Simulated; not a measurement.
# Timings for Zr7TiO16: PBE, r²SCAN and more

The system is a periodic cell of composition Zr7TiO16. A relaxation of cell and atoms at the r²SCAN level (24 atoms, 4×6×6 k mesh) finished in 3.8 min, on 8 threads of an Intel Xeon at 2.5 GHz (Skylake/Cascade Lake). Every run below took under five minutes.

Starting cell: 24 atoms, space group P4/mmm, edges of 10.125, 5.062 and 5.062 Å, angles of 90°, 10.81 Å³ per atom. Relaxations of cell and atoms, computed with an electronic-structure code. Settings: a 4×6×6 k mesh; no spin polarisation.

| Method | Basis | Relaxed volume (Å³/atom) | Gap (eV) | Wall time | Hardware | Notes |
| --- | --- | --- | --- | --- | --- | --- |
| PBE | PAW (an earlier set), 420 eV | 10.95 | 1.76 | 1.9 min | 8 threads, Arm Neoverse V2 | also fields on a grid |
| PBEsol | PAW (an earlier set), 420 eV | 10.62 | 1.83 | 1.7 min | 8 threads, Arm Neoverse V2 |  |
| r²SCAN | PAW (an earlier set), 500 eV | 10.77 | 2.16 | 3.8 min | 8 threads, Intel Xeon at 2.5 GHz (Skylake/Cascade Lake) | also fields on a grid |

No ratio to PBE is drawn for r²SCAN, since the runs differ in hardware and settings.

The r²SCAN run was launched with `dft run input.yaml --threads 8 --pin off --max-ram 24576MiB --backend cpu --events-out ev --progress --plain --runs-dir out`.

Each time is the wall time of a single run on a shared host, where other jobs can slow it. The times of the program are those of a development build of December 2026. Gaps are read on the k mesh, which can miss the band edges. Results belong to these settings; their convergence is not shown here.
